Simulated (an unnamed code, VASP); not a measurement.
# Timings for Sn2C: PBE, HSE06 and more

The system is a crystal of composition Sn2C. A run at the HSE06 level (6 atoms, 6×6×2 k mesh) finished in 89 s in the unnamed code, on 4 threads of an Arm Neoverse N1.

Cell: 6 atoms, space group P-3m1, edges of 3.601, 3.601 and 12.275 Å, angles of 90°, 90° and 120°, 22.97 Å³ per atom. Single points with forces and stress, computed with the unnamed code. Settings: no spin polarisation.

| Method | Basis | k mesh | Gap (eV) | Pressure (GPa) | Largest force (eV/Å) | Wall time | Hardware | Notes |
| --- | --- | --- | --- | --- | --- | --- | --- | --- |
| PBE | PAW, 420 eV | 12×12×2 | none | 1.7 | 0.231 | 3.5 s | 4 threads, AMD EPYC 9B14 (Zen 4) | also bands on a path |
| r²SCAN | PAW, 500 eV | 12×12×2 | none | 0.0 | 0.003 | 4.9 s | 4 threads, AMD EPYC 9B14 (Zen 4) | also bands on a path |
| HSE06 | PAW, 420 eV | 6×6×2 | none | −0.8 | 0.345 | 89 s | 4 threads, Arm Neoverse N1 |  |

No ratio to PBE is drawn for r²SCAN or HSE06, since the runs differ in hardware or settings.

Starting cell: 6 atoms, space group P-3m1, edges of 3.627, 3.627 and 12.216 Å, angles of 90°, 90° and 120°, 23.20 Å³ per atom. Relaxation of cell and atoms, run with VASP 6.6.1. Settings: plane waves to 660 eV with PAW (C, Sn_d); a 12×12×2 k mesh; no spin polarisation; r²SCAN with 1 MPI rank on an Intel Xeon. Result: relaxed volume 22.95 Å³/atom, no gap.

The HSE06 run was launched with `dft run input.yaml --threads 4 --pin off --max-ram 4608MiB --backend cpu --events-out ev --progress --plain --runs-dir out`.

Each time is the wall time of a single run on a host shared with other jobs, which makes it rough. The unnamed code was a development build of December 2026, and later builds may differ in speed. Results belong to these settings; their convergence is not shown here.
